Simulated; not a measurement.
# What HF and PBE0 cost for CH6ClFSi2

CH6ClFSi2 (SMILES C[SiH](Cl)[SiH2]F) has 11 atoms, and is taken here as neutral and with spin multiplicity 3, which need not be its ground state. A run at the PBE0-D4/def2-TZVPP level (272 basis functions) needed 12 s, on 4 threads of an Arm Neoverse V1.

Neighbour distances include: Si–Cl 2.07 Å, Si–Si 2.34 Å, Si–F 1.61 Å, Si–C 1.86 Å. Single point with forces, run with an electronic-structure code. Settings: def2-TZVPP (272 functions); unrestricted. PBE0-D4 took 12 s on 4 threads of an Arm Neoverse V1. Result: energy −1180.24228 hartree, dipole 1.79 D.

Another geometry was used too. Neighbour distances include: Si–Cl 2.18 Å, Si–Si 2.46 Å, Si–F 1.69 Å, Si–C 1.95 Å. The geometry need not be a minimum. Single point, run with an electronic-structure code. Settings: def2-TZVP (209 functions); restricted open-shell. HF took 27 s on 4 threads of an Arm Neoverse V1. Result: energy −1178.15993 hartree.

The PBE0-D4/def2-TZVPP run was launched with `dft run in.yaml --threads 4 --pin off --events-out ev --progress --plain --max-ram 10444MiB`.

Times are wall-clock times, each measured once on a host shared with other jobs, which makes it rough. The times of the program are those of a development build of December 2026. Unless noted, its times include a search for a lower state from other starts. The results hold for the settings shown, and need not be converged.
